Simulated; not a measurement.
The cost of calculations on C2H8AlB

C2H8AlB (SMILES CC[BH][AlH2]) has 12 atoms, and is taken here as neutral and with spin multiplicity 3, which need not be its ground state. A run at the B2GP-PLYP/def2-TZVP level (178 basis functions) took 60 s, on 2 threads of an Arm Neoverse V1. Every run below took under five minutes.

Neighbour distances include: Al–B 2.13 Å, C–C 1.52 Å, B–C 1.56 Å, Al–H 1.60 Å. Single point with forces, computed with an electronic-structure code. Settings: def2-SVPD (148 functions); unrestricted. B97 took 28 s on 2 threads of an Arm Neoverse V1. Result: energy −347.93423 hartree, dipole 0.93 D.

Another geometry was used too. Neighbour distances include: Al–B 1.91 Å, C–C 1.79 Å, B–C 1.64 Å, Al–H 1.31 to 1.38 Å. No bond of normal length joins C2H6AlB, H and H, which come within 1.36 Å. The geometry need not be a minimum. Single point with forces, run with an electronic-structure code. Settings: def2-TZVP (178 functions); unrestricted; no search from other starts; density fitting. B2GP-PLYP (8 frozen orbitals) took 60 s on 2 threads of an Arm Neoverse V1. Result: energy −347.67036 hartree.

The B2GP-PLYP/def2-TZVP run was launched with:
    dft run in.yaml --threads 2 --pin off --events-out ev --progress --plain --max-ram 4352MiB

Times are wall-clock times, each measured once on a shared host, where other jobs can slow it. The times of the program are those of a development build of December 2026. Unless noted, its times include a search for a lower state from other starts. Results belong to these settings; their convergence is not shown here.
